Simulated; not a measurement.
# C32H24F6S6 at 4 levels of theory: results, times and hardware

C32H24F6S6 (SMILES Cc1cc(-c2sc(-c3sc(C(F)(F)F)cc3C)cc2C)sc1-c1cc(C)c(-c2cc(C)c(-c3cc(C)c(C(F)(F)F)s3)s2)s1) has 68 atoms, and is taken here as neutral and with spin multiplicity 1. A run at the B2PLYP/6-31G level (468 basis functions) finished in 30 s, on one NVIDIA H100 GPU and 4 threads of an AMD EPYC 7R13 (Zen 3). Every run below took under a minute.

Neighbour distances: C–S 1.73 to 1.75 Å, C–F 1.35 to 1.36 Å, C–C 1.38 to 1.50 Å, C–H 1.10 to 1.11 Å. Single points, computed with an electronic-structure code. Settings: def2-SVP (760 functions); no search from other starts; density fitting; started from an earlier run. Hardware for each run: one NVIDIA H100 GPU and 4 threads of an AMD EPYC 7R13 (Zen 3).
- PBE-D4 (also forces): 12 s; energy −4217.02706 hartree, HOMO–LUMO gap 1.56 eV, dipole 0.95 D
- r²SCAN-D4: 14 s; energy −4218.96381 hartree, HOMO–LUMO gap 1.67 eV
- PBE0-D4: 13 s; energy −4217.29956 hartree, HOMO–LUMO gap 2.78 eV

No ratio to PBE-D4 is drawn for r²SCAN-D4 or PBE0-D4, since the runs differ in settings.

Another geometry was used too. Neighbour distances: C–S 1.67 to 1.68 Å, C–F 1.30 to 1.31 Å, C–C 1.33 to 1.44 Å, C–H 1.05 to 1.07 Å. The geometry need not be a minimum. Single point with forces, run with an electronic-structure code. Settings: 6-31G (468 functions); density fitting. B2PLYP (68 frozen orbitals) took 30 s on one NVIDIA H100 GPU and 4 threads of an AMD EPYC 7R13 (Zen 3). Result: energy −4217.70808 hartree.

The B2PLYP/6-31G run was launched with `dft run in.yaml --threads 4 --pin off --events-out ev --progress --plain --max-ram 66560MiB --backend cuda --devices 0, --max-vram 37GiB`.

Times are wall-clock times, each measured once on a host shared with other jobs, which makes it rough. Other jobs may have used the GPU too. The program was a development build of December 2026, and later builds may differ in speed. Unless noted, its times include a search for a lower state from other starts. The results hold for the settings shown, and need not be converged.
